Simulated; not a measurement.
# How long does HSE06 take for PtTe2?

The system is a crystal of composition PtTe2. A run at the HSE06 level (3 atoms, 6×6×6 k mesh) finished in 2.0 min, on 2 threads of an Arm Neoverse V1.

Cell: 3 atoms, space group R-3m, edges of 6.398 Å, angles of 36.1°, 27.16 Å³ per atom. Single points with forces and stress, computed with an electronic-structure code. Settings: no spin polarisation.
- PBE (plane waves to 420 eV with PAW; 6×6×6 mesh): 1.9 s on 4 threads of an Arm Neoverse N1; no gap, pressure 3.0 GPa, largest force 0.231 eV/Å
- r²SCAN (plane waves to 500 eV with PAW; 8×8×8 mesh; also bands on a path): 13 s on 2 threads of an Arm Neoverse V1; no gap, pressure 1.3 GPa, largest force 0.020 eV/Å
- HSE06 (plane waves to 420 eV with PAW; 6×6×6 mesh): 2.0 min on 2 threads of an Arm Neoverse V1; no gap, pressure 0.0 GPa, largest force 0.314 eV/Å

No ratio to PBE is drawn for r²SCAN or HSE06, since the runs differ in hardware or settings.

Starting cell: 3 atoms, space group R-3m, edges of 6.140 Å, angles of 37.7°, 25.89 Å³ per atom. Relaxation of cell and atoms, computed with an electronic-structure code. Settings: plane waves to 500 eV with PAW; an 8×8×8 k mesh; no spin polarisation. r²SCAN+rVV10 took 1.8 min on 2 threads of an Arm Neoverse V1. Result: relaxed volume 27.16 Å³/atom, no gap.

The HSE06 run was launched with `dft run input.yaml --threads 2 --pin off --max-ram 2211MiB --backend cpu --events-out ev --progress --plain --runs-dir out`.

Times are wall-clock times, each measured once on a host shared with other jobs, which makes it rough. The times of the program are those of a development build of December 2026. The results hold for the settings shown, and need not be converged.
